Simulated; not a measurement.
SnH2Br: results and run times by method

SnH2Br (SMILES [Br][SnH2+]) has 4 atoms, and is taken here with a charge of +1 and with spin multiplicity 1. A run at the CCSD(T)/def2-TZVPP level (126 basis functions) took 10 s, on 2 threads of an Arm Neoverse V1.

Neighbour distances: Sn–Br 2.37 Å, Sn–H 1.69 Å. Single points, computed with an electronic-structure code. Settings: def2-TZVPP (126 functions); core potential. Hardware for each run: 2 threads of an Arm Neoverse V1.

Method     Energy (hartree)  Correlation energy (hartree)  HOMO–LUMO gap (eV)  Wall time  Notes
PBE-D4     −2788.98715       –                             –                   1.4 s
r²SCAN-D4  −2789.44051       –                             –                   3.4 s
B3LYP-D4   −2789.48345       –                             –                   2.3 s
PBE0-D4    −2789.08536       –                             5.11                1.9 s
ωB97M-V    −2789.17697       –                             –                   8.0 s
CCSD(T)    −2787.28074       −0.60052                      –                   10 s       13 frozen orbitals

At the same numerical settings on the same kind of machine, r²SCAN-D4 took about 2.5 times as long as PBE-D4, ωB97M-V about 5.9 times and CCSD(T) about 7.4 times.

The CCSD(T) run was launched with:
    dft run in.yaml --threads 2 --pin off --events-out ev --progress --plain --max-ram 4352MiB

Times are wall-clock times, each measured once on a shared host, where other jobs can slow it. The program was a development build of December 2026, and later builds may differ in speed. Unless noted, its times include a search for a lower state from other starts. Results belong to these settings; their convergence is not shown here.
